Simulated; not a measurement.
# What PBE and CCSDT(Q) cost for BGeCl

BGeCl has 3 atoms, and is taken here as neutral and with spin multiplicity 1. A run at the CCSDT(Q)/cc-pVDZ level (59 basis functions) needed 20 s, on 1 thread of an Arm Neoverse V1. Every run below took under five minutes.

Neighbour distances: Ge–Cl 2.26 Å, B–Ge 2.26 Å, B–Cl 2.09 Å. Single points, run with an electronic-structure code. Settings: cc-pVDZ (59 functions). Each run used 1 thread of an Arm Neoverse V1.

| Method | Energy (hartree) | Correlation energy (hartree) | Dipole (D) | Wall time | Notes |
| --- | --- | --- | --- | --- | --- |
| PBE | −2561.36991 | – | – | 29 s | unrestricted |
| r²SCAN | −2561.85003 | – | 1.32 | 2.0 min | unrestricted; also forces |
| HF | −2559.41552 | – | – | 5.5 s | unrestricted |
| B3LYP | −2561.96806 | – | – | 25 s | unrestricted |
| CAM-B3LYP | −2562.01133 | – | – | 22 s | unrestricted |
| ωB97X-V | −2561.62807 | – | – | 56 s | unrestricted |
| B2PLYP | −2561.30884 | – | – | 23 s | 20 frozen orbitals; unrestricted |
| MP2 | −2559.68201 | −0.28952 | – | 4.7 s | 15 frozen orbitals |
| RPA@PBE | −2559.84677 | −0.47674 | – | 42 s | 20 frozen orbitals; unrestricted |
| SC-NEVPT2(4,5) | −2559.67333 | – | – | 11 s | frozen core |
| CCSD(T) | −2559.71953 | −0.30713 | – | 44 s | 20 frozen orbitals; unrestricted |
| CCSDT(Q) | −2559.72024 | −0.32775 | – | 20 s | 20 frozen orbitals |

On like hardware and at like settings, CCSDT(Q) took about 1.8 times as long as SC-NEVPT2(4,5). No ratio to SC-NEVPT2(4,5) is drawn for CCSD(T), since the runs differ in settings. Some correlated runs don't start from the lowest Hartree–Fock determinant. ⟨S²⟩ of the unrestricted determinant reaches 1.08, against 0.00 for a pure spin state. The T1 diagnostic reaches 0.065, so coupled cluster is less dependable here than usual.

The CCSDT(Q) run was launched with `dft run in.yaml --threads 1 --pin off --events-out ev --progress --plain --max-ram 2393MiB`.

Each time is the wall time of a single run on a host shared with other jobs, which makes it rough. The times of the program are those of a development build of December 2026. Unless noted, its times include a search for a lower state from other starts. The results hold for the settings shown, and need not be converged.
